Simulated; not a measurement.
# The cost of calculations on GaGeSiH4F

GaGeSiH4F has 8 atoms, and is taken here as neutral and with spin multiplicity 3, which need not be its ground state. A run at the CCSD/def2-mTZVPP level (143 basis functions) took 1.8 min, on 4 threads of an Intel Xeon Platinum 8259CL (Cascade Lake). Every run below took under five minutes.

Neighbour distances include: Ga–Ge 2.85 Å, Ge–Si 2.45 Å, Si–F 1.61 Å, Ge–H 1.65 to 1.66 Å. Single points, run with an electronic-structure code. Each run used 4 threads of an Intel Xeon Platinum 8259CL (Cascade Lake).
- LDA (ANO-RCC-VTZP, 206 functions; restricted open-shell): 12 s; energy −4426.89638 hartree
- wPBEh (def2-TZVP, 188 functions; unrestricted): 44 s; energy −4392.88401 hartree

No cost ratio is given, since the runs differ in settings.

Another geometry was used too. Neighbour distances include: Ga–Ge 2.89 Å, Ge–Si 2.39 Å, Si–F 1.64 Å, Ge–H 1.63 to 1.70 Å. The geometry need not be a minimum. Single point, run with an electronic-structure code. Settings: def2-mTZVPP (143 functions); unrestricted. CCSD (34 frozen orbitals) took 1.8 min on 4 threads of an Intel Xeon Platinum 8259CL (Cascade Lake). Result: energy −4389.79906 hartree, correlation energy −0.50832 hartree.

The CCSD/def2-mTZVPP run was launched with `dft run in.yaml --threads 4 --pin off --events-out ev --progress --plain --max-ram 10444MiB`.

Each time is the wall time of a single run on a shared host, where other jobs can slow it. The program was a development build of December 2026, and later builds may differ in speed. Unless noted, its times include a search for a lower state from other starts. The results hold for the settings shown, and need not be converged.
